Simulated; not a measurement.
# NaZr7O16 at 3 levels of theory: results, times and hardware

The system is a supercell of composition NaZr7O16. A run at the HSE06 level (24 atoms, 1×1×1 shifted k mesh) needed 72 s, on 8 threads of an Arm Neoverse V2, building on an earlier run. Every run below took under five minutes.

Cell: 24 atoms, edges of 7.358 Å, angles of 121°, 121° and 88.2°, 11.55 Å³ per atom. Single points with forces, computed with an electronic-structure code. Settings: a 1×1×1 shifted k mesh; spin-polarised; total moment held. Hardware for each run: 8 threads of an Arm Neoverse V2.
- PBE (plane waves to 550 eV with PAW (an earlier set)): 6.1 s; gap 0.11 eV, largest force 0.022 eV/Å, net moment 3.00 μB
- r²SCAN (plane waves to 500 eV with PAW (an earlier set)): 11 s; gap 0.14 eV, largest force 0.313 eV/Å, net moment 3.00 μB
- HSE06 (plane waves to 420 eV with PAW (an earlier set); started from an earlier run; also populations, field gradients and analysis of states): 72 s; gap 0.68 eV, largest force 1.145 eV/Å, net moment 3.00 μB

No ratio to PBE is drawn for r²SCAN or HSE06, since the runs differ in settings. At one k point in this cell, the results of HSE06 may be off.

The HSE06 run was launched with `dft run input.yaml --threads 8 --pin off --max-ram 18841MiB --backend cpu --events-out ev --progress --plain --runs-dir out`.

Times are wall-clock times, each measured once on a host shared with other jobs, which makes it rough. The program was a development build of December 2026, and later builds may differ in speed. With spin, its times can include a search for a lower state. Gaps lie between the cell's highest filled and lowest empty level on the k mesh. The 1×1×1 mesh is coarse, and a denser one would cost more. Results belong to these settings; their convergence is not shown here.
